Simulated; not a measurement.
C2H3AuO at 3 levels of theory: results, times and hardware

C2H3AuO has 7 atoms, and is taken here with a charge of −1 and with spin multiplicity 2. A run at the PBE0-D4/def2-TZVPD level (184 basis functions) took 18 s, on 4 threads of an Arm Neoverse V2, building on an earlier run. Every run below took under five minutes.

Neighbour distances: Au–C 1.96 to 2.05 Å, C–O 1.13 Å, C–H 1.10 Å. Single points, run with an electronic-structure code. Settings: def2-TZVPD (184 functions); unrestricted; no search from other starts; core potential; started from an earlier run. Hardware for each run: 4 threads of an Arm Neoverse V2.

Method     Energy (hartree)  Wall time
PBE-D4     −288.93150        20 s
r²SCAN-D4  −289.04161        72 s
PBE0-D4    −288.88129        18 s

No ratio to PBE-D4 is drawn for r²SCAN-D4 or PBE0-D4, because of a start from an earlier run. The highest filled level lies above zero in at least one run, where the extra charge is then held only by the finite basis.

The PBE0-D4 run was launched with:
    dft run in.yaml --threads 4 --pin off --events-out ev --progress --plain --max-ram 3916MiB

Times are wall-clock times, each measured once on a shared host, where other jobs can slow it. The times of the program are those of a development build of December 2026. Results belong to these settings; their convergence is not shown here.
